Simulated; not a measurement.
# What PBE and r²SCAN cost for Al3BiP2

The system is a crystal of composition Al3BiP2. A run at the r²SCAN level (6 atoms, 12×12×4 k mesh) needed 51 s, on 1 thread of an Arm Neoverse N1. Every run below took under five minutes.

Cell: 6 atoms, space group P-3m1, edges of 3.677, 3.677 and 10.045 Å, angles of 90°, 90° and 120°, 19.60 Å³ per atom. Single points with forces and stress, run with an electronic-structure code. Settings: a 12×12×4 k mesh; no spin polarisation. Each run used 1 thread of an Arm Neoverse N1.
- PBE (plane waves to 420 eV with PAW; also bands on a path, DOS, Bader charges, populations and fields on a grid): 2.4 min; no gap, pressure 0.0 GPa, largest force 0.000 eV/Å
- r²SCAN (plane waves to 500 eV with PAW): 51 s; no gap, pressure −1.1 GPa, largest force 0.060 eV/Å

No ratio is drawn from the two times, since the runs differ in settings.

The r²SCAN run was launched with `dft run input.yaml --threads 1 --pin off --max-ram 2560MiB --backend cpu --events-out ev --progress --plain --runs-dir out`.

Each time is the wall time of a single run on a host shared with other jobs, which makes it rough. The program was a development build of December 2026, and later builds may differ in speed. Results belong to these settings; their convergence is not shown here.
